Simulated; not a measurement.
# How long does r²SCAN take for HgCl?

The system is a crystal of composition HgCl. A relaxation of cell and atoms at the r²SCAN level (4 atoms, 8×8×8 k mesh) took 1.9 min, on 1 thread of an Arm Neoverse V1.

Starting cell: 4 atoms, space group I4/mmm, edges of 6.383 Å, angles of 138.4°, 138.4° and 60.2°, 28.32 Å³ per atom. Relaxations of cell and atoms, run with an electronic-structure code. Settings: an 8×8×8 k mesh; no spin polarisation. Each run used 1 thread of an Arm Neoverse V1.
- PBE (plane waves to 420 eV with PAW): 82 s; relaxed volume 31.45 Å³/atom, gap 2.89 eV
- r²SCAN (plane waves to 500 eV with PAW): 1.9 min; relaxed volume 28.17 Å³/atom, gap 2.92 eV

No ratio is drawn from the two times, since the runs differ in settings.

The r²SCAN run was launched with `dft run input.yaml --threads 1 --pin off --max-ram 2560MiB --backend cpu --events-out ev --progress --plain --runs-dir out`.

Each time is the wall time of a single run on a host shared with other jobs, which makes it rough. The program was a development build of December 2026, and later builds may differ in speed. Gaps are read on the k mesh, which can miss the band edges. The results hold for the settings shown, and need not be converged.
